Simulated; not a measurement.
# How long does CCSD(T) take for CAlOZn?

CAlOZn (SMILES O=[C-][Al+][Zn]) has 4 atoms, and is taken here as neutral and with spin multiplicity 2. A run at the CCSD(T)/def2-SVP level (77 basis functions) finished in 41 s, on 1 thread of an Arm Neoverse V1. Every run below took under five minutes.

Neighbour distances: Zn–Al 2.53 Å, Al–C 2.05 Å, C–O 1.16 Å. Single points, run with an electronic-structure code. Settings: unrestricted. Hardware for each run: 1 thread of an Arm Neoverse V1.

| Method | Basis | Energy (hartree) | Correlation energy (hartree) | Dipole (D) | Wall time | Notes |
| --- | --- | --- | --- | --- | --- | --- |
| PBE0 | def2-TZVPD (171 functions) | −2134.67362 | – | 1.92 | 24 s | also forces |
| MP2 | def2-TZVPP (168 functions) | −2133.70104 | −1.25094 | – | 2.2 min | 12 frozen orbitals |
| CCSD(T) | def2-SVP (77 functions) | −2132.71246 | −0.73372 | – | 41 s | 12 frozen orbitals |

No ratio to PBE0/def2-TZVPD is drawn for MP2/def2-TZVPP or CCSD(T)/def2-SVP, since the runs differ in settings. ⟨S²⟩ of the unrestricted determinant reaches 1.08, against 0.75 for a pure spin state.

Another geometry was used too. Neighbour distances: Zn–Al 2.71 Å, Al–C 1.95 Å, C–O 1.19 Å. Single point, computed with an electronic-structure code. Settings: def2-SVP (77 functions); unrestricted; no search from other starts. r²SCAN-D4 took 9.9 s on 1 thread of an Arm Neoverse V1. Result: energy −2134.53592 hartree.

⟨S²⟩ of the unrestricted determinant reaches 1.09, against 0.75 for a pure spin state.

The CCSD(T)/def2-SVP run was launched with `dft run input.yaml --threads 1 --pin off --max-ram 2610MiB --events-out events.jsonl --progress --plain --runs-dir runs`.

Times are wall-clock times, each measured once on a host shared with other jobs, which makes it rough. The times of the program are those of a development build of December 2026. Unless noted, its times include a search for a lower state from other starts. Results belong to these settings; their convergence is not shown here.
